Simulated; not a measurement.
# CH4OSi2: results and run times by method

CH4OSi2 has 8 atoms, and is taken here as neutral and with spin multiplicity 1. A run at the CCSD(T)/def2-TZVPP level (202 basis functions) took 68 s, on 2 threads of an Arm Neoverse V2. Every run below took under five minutes.

Neighbour distances include: Si–O 1.62 Å, Si–C 1.71 to 1.83 Å, Si–H 1.48 to 1.53 Å, O–H 0.96 Å. Single points, run with an electronic-structure code. Settings: def2-TZVPP (202 functions). Hardware for each run: 2 threads of an Arm Neoverse V2.
- PBE-D4: 2.5 s; energy −694.31137 hartree
- r²SCAN-D4: 5.5 s; energy −694.62076 hartree
- B3LYP-D4: 3.4 s; energy −694.79343 hartree
- PBE0-D4: 3.8 s; energy −694.36565 hartree, HOMO–LUMO gap 3.60 eV
- ωB97M-V: 12 s; energy −694.65650 hartree
- CCSD(T) (12 frozen orbitals): 68 s; energy −693.62672 hartree, correlation energy −0.68436 hartree

With matching settings and hardware, r²SCAN-D4 took about 2.2 times as long as PBE-D4, ωB97M-V about 4.7 times and CCSD(T) about 28 times.

The CCSD(T) run was launched with `dft run in.yaml --threads 2 --pin off --events-out ev --progress --plain --max-ram 4352MiB`.

Each time is the wall time of a single run on a shared host, where other jobs can slow it. The program was a development build of December 2026, and later builds may differ in speed. Unless noted, its times include a search for a lower state from other starts. The results hold for the settings shown, and need not be converged.
